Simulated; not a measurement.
# The cost of calculations on CH4O2SSe

CH4O2SSe (SMILES OC(O)(S)[SeH]) has 9 atoms, and is taken here as neutral and with spin multiplicity 1. A geometry optimisation at the B3LYP-D4/def2-SVP level (112 basis functions) finished in 4.1 min, on 1 thread of an Intel Xeon at 2.5 GHz (Skylake/Cascade Lake). Every run below took under five minutes.

Neighbour distances at the start include: C–Se 2.00 Å, C–S 1.90 Å, C–O 1.37 to 1.39 Å, Se–H 1.49 Å. Geometry optimisations, computed with an electronic-structure code. Settings: def2-SVP (112 functions). Each one ran with 1 thread of an Intel Xeon at 2.5 GHz (Skylake/Cascade Lake).

| Method | Energy (hartree) | Dipole (D) | Wall time |
| --- | --- | --- | --- |
| PBE-D4 | −2989.39890 | 2.12 | 2.7 min |
| B3LYP-D4 | −2990.18468 | 2.23 | 4.1 min |

No ratio is drawn from the two times, because of possibly different numbers of steps.

The B3LYP-D4 run was launched with `dft run input.yaml --threads 1 --pin off --max-ram 2560MiB --backend cpu --events-out ev --progress --plain --runs-dir out`.

Times are wall-clock times, each measured once on a shared host, where other jobs can slow it. The program was a development build of December 2026, and later builds may differ in speed. Unless noted, its times include a search for a lower state from other starts. The results hold for the settings shown, and need not be converged.
